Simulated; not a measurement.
C5H2ClN: results and run times by method

C5H2ClN (SMILES C#CC(C#N)=CCl) has 9 atoms, and is taken here as neutral and with spin multiplicity 1. A run at the CCSD(T)/def2-SVP level (112 basis functions) needed 13 s, on 2 threads of an Intel Xeon Platinum 8175M (Skylake). Every run below took under a minute.

Neighbour distances: C–Cl 1.71 Å, C–N 1.16 Å, C–C 1.21 to 1.44 Å, C–H 1.07 to 1.09 Å. Single points, computed with an electronic-structure code. Each one ran with 2 threads of an Intel Xeon Platinum 8175M (Skylake).

Method   Basis                       Energy (hartree)  Correlation energy (hartree)  Wall time  Notes
MP2      def2-TZVPP (256 functions)  −705.57950        −1.13309                      9.9 s      11 frozen orbitals
CCSD(T)  def2-SVP (112 functions)    −705.00147        −0.99252                      13 s       11 frozen orbitals

No ratio is drawn from the two times, since the runs differ in settings.

Another geometry was used too. Neighbour distances: C–Cl 1.71 Å, C–N 1.14 Å, C–C 1.20 to 1.42 Å, C–H 1.05 to 1.08 Å. Single point, run with an electronic-structure code. Settings: def2-SVP (112 functions); no search from other starts. r²SCAN-D4 took 2.8 s on 2 threads of an Intel Xeon Platinum 8175M (Skylake). Result: energy −706.06273 hartree.

The CCSD(T)/def2-SVP run was launched with:
    dft run input.yaml --threads 2 --pin off --max-ram 4350MiB --events-out events.jsonl --progress --plain --runs-dir runs

Each time is the wall time of a single run on a host shared with other jobs, which makes it rough. The times of the program are those of a development build of December 2026. Unless noted, its times include a search for a lower state from other starts. The results hold for the settings shown, and need not be converged.
